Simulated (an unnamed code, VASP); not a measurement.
# In7Ga9As9P7: results and run times by method

The system is a periodic cell of composition In7Ga9As9P7. A run at the HSE06 level (64 atoms, 1×1×1 k mesh) needed 46 s in the unnamed code, on one NVIDIA GB300 GPU and 8 threads of an Arm Neoverse V2.

Cell: 64 atoms, space group P1, edges of 11.518 Å, angles of 90°, 23.88 Å³ per atom. Single points with forces, populations and analysis of states, run with the unnamed code. Settings: a 1×1×1 k mesh; no spin polarisation. Each one ran with one NVIDIA GB300 GPU and 8 threads of an Arm Neoverse V2.

| Method | Basis | Gap (eV) | Largest force (eV/Å) | Wall time |
| --- | --- | --- | --- | --- |
| r²SCAN | PAW, 500 eV | 0.84 | 0.071 | 6.3 s |
| HSE06 | PAW, 420 eV | 1.27 | 0.113 | 46 s |

No ratio is drawn from the two times, since the runs differ in settings.

The cell is the same as above. Single points with forces and stress, run with VASP 6.6.1. Settings: plane waves to 520 eV with PAW (As, Ga_d, In_d, P); no spin polarisation.

| Method | k mesh | Gap (eV) | Pressure (GPa) | Largest force (eV/Å) | Hardware | Notes |
| --- | --- | --- | --- | --- | --- | --- |
| PBEsol | 1×1×1 shifted | 1.53 | 0.1 | 0.037 | 4 MPI ranks, Intel Xeon Platinum 8488C (Sapphire Rapids) |  |
| r²SCAN | 1×1×1 | 0.83 | 0.4 | 0.073 | 1 MPI rank, Intel Xeon Platinum 8259CL (Cascade Lake) | also fields on a grid |

Each step of the r²SCAN (VASP) run was launched with `mpirun -np 1 vasp_gam > vasp.out`.

Times are wall-clock times, each measured once on a shared host, where other jobs can slow it. Other jobs may have used the GPU too. The times of the unnamed code are those of a development build of December 2026. Gaps are read on the k mesh, which can miss the band edges. Results belong to these settings; their convergence is not shown here.
